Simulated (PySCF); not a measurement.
# How long does PBE0 take for C13H14Cl2N4?

C13H14Cl2N4 (SMILES N#CC(CCl)CC(C#N)CC(C#N)CC(C#N)CCl) has 33 atoms, and is taken here as neutral and with spin multiplicity 1. A run at the PBE0/6-31G* level (302 basis functions) finished in 72 s in PySCF, on 1 thread of an Arm Neoverse V1.

Neighbour distances: C–Cl 1.79 Å, C–N 1.14 Å, C–C 1.45 to 1.54 Å, C–H 1.09 to 1.10 Å. Single point, run with PySCF 2.14.0 (with in-house routines). Settings: 6-31G* (302 functions); density fitting. PBE0 took 72 s on 1 thread of an Arm Neoverse V1. Result: energy −1641.95019 hartree, HOMO–LUMO gap 8.21 eV, dipole 7.71 D.

The geometry is the same as above. NMR calculation with field gradients, run with PySCF 2.14.0 (with in-house routines). Settings: 6-31G* (302 functions); density fitting. KT3 took 3.6 min on 1 thread of an Arm Neoverse V1. Result: mean C shielding 138.3 ppm, mean H shielding 29.79 ppm, HOMO–LUMO gap 5.79 eV.

Times are wall-clock times, each measured once on a host shared with other jobs, which makes it rough. The results hold for the settings shown, and need not be converged.
